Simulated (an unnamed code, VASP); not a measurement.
# Hg5Cd7Te12: results and run times by method

The system is an interface cell of composition Hg5Cd7Te12. A run at the HSE06 level (24 atoms, 4×4×1 k mesh) needed 72 s in the unnamed code, on one NVIDIA H100 GPU and 4 threads of an AMD EPYC 7R13 (Zen 3).

Cell: 24 atoms, edges of 4.603, 4.603 and 38.887 Å, angles of 90°. Single points with forces, populations and analysis of states, run with the unnamed code. Settings: a 4×4×1 k mesh; no spin polarisation. Each one ran with one NVIDIA H100 GPU and 4 threads of an AMD EPYC 7R13 (Zen 3).

| Method | Basis | Gap (eV) | Largest force (eV/Å) | Wall time |
| --- | --- | --- | --- | --- |
| r²SCAN | PAW, 500 eV | 0.26 | 0.035 | 7.7 s |
| HSE06 | PAW, 420 eV | 0.62 | 0.027 | 72 s |

No ratio is drawn from the two times, since the runs differ in settings.

The cell is the same as above. Single points with forces and stress, computed with VASP 6.6.1. Settings: no spin polarisation.

| Method | Basis | k mesh | Gap (eV) | Largest force (eV/Å) | Hardware | Notes |
| --- | --- | --- | --- | --- | --- | --- |
| PBEsol | PAW (Cd, Hg, Te), 400 eV | 6×6×1 | none | 0.003 | 1 MPI rank, Intel Xeon |  |
| r²SCAN | PAW (Cd, Hg, Te), 440 eV | 4×4×1 | 0.26 | 0.032 | 1 MPI rank, AMD EPYC (Zen 5) | also fields on a grid |

The HSE06 run was launched with `dft run in.yaml --threads 4 --pin off --max-ram 42750MiB --runs-dir r --events-out ev --progress --plain --backend cuda --devices 0, --max-vram 37GiB`.

Each time is the wall time of a single run on a shared host, where other jobs can slow it. Other jobs may have used the GPU too. The unnamed code was a development build of December 2026, and later builds may differ in speed. Gaps lie between the cell's highest filled and lowest empty level on the k mesh. Results belong to these settings; their convergence is not shown here.
